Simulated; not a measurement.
# The cost of calculations on C2B7

C2B7 has 9 atoms, and is taken here with a charge of −1 and with spin multiplicity 1. A run at the CCSD(T)/def2-SVPD level (180 basis functions) needed 43 s, on 4 threads of an Arm Neoverse V2, building on an earlier run. Every run below took under a minute.

Neighbour distances: B–C 1.42 to 1.61 Å, B–B 1.56 to 1.90 Å. Single points, computed with an electronic-structure code. Settings: no search from other starts; started from an earlier run. Hardware for each run: 4 threads of an Arm Neoverse V2.

| Method | Basis | Energy (hartree) | Correlation energy (hartree) | HOMO–LUMO gap (eV) | Wall time | Notes |
| --- | --- | --- | --- | --- | --- | --- |
| PBE-D4 | def2-TZVPD (333 functions) | −249.77037 | – | 1.93 | 4.7 s | also forces |
| r²SCAN-D4 | def2-TZVPD (333 functions) | −249.97161 | – | 2.20 | 7.5 s |  |
| HF | def2-TZVPD (333 functions) | −248.37870 | – | 7.89 | 4.1 s |  |
| HSE06-D4 | def2-TZVPD (333 functions) | −249.77396 | – | 2.84 | 7.0 s |  |
| PBE0-D4 | def2-TZVPD (333 functions) | −249.79010 | – | 3.58 | 8.0 s |  |
| PBE-QIDH | def2-TZVPD (333 functions) | −249.72038 | – | – | 13 s | 9 frozen orbitals |
| MP2 | def2-TZVPD (333 functions) | −249.38122 | −1.00251 | – | 9.5 s | 9 frozen orbitals |
| CCSD(T) | def2-SVPD (180 functions) | −249.06601 | −0.94401 | – | 43 s | 9 frozen orbitals |

No ratio to PBE-D4/def2-TZVPD is drawn for the higher levels, since the runs differ in settings.

The CCSD(T)/def2-SVPD run was launched with `dft run in.yaml --threads 4 --pin off --events-out ev --progress --plain --max-ram 4787MiB`.

Times are wall-clock times, each measured once on a host shared with other jobs, which makes it rough. The times of the program are those of a development build of December 2026. The results hold for the settings shown, and need not be converged.
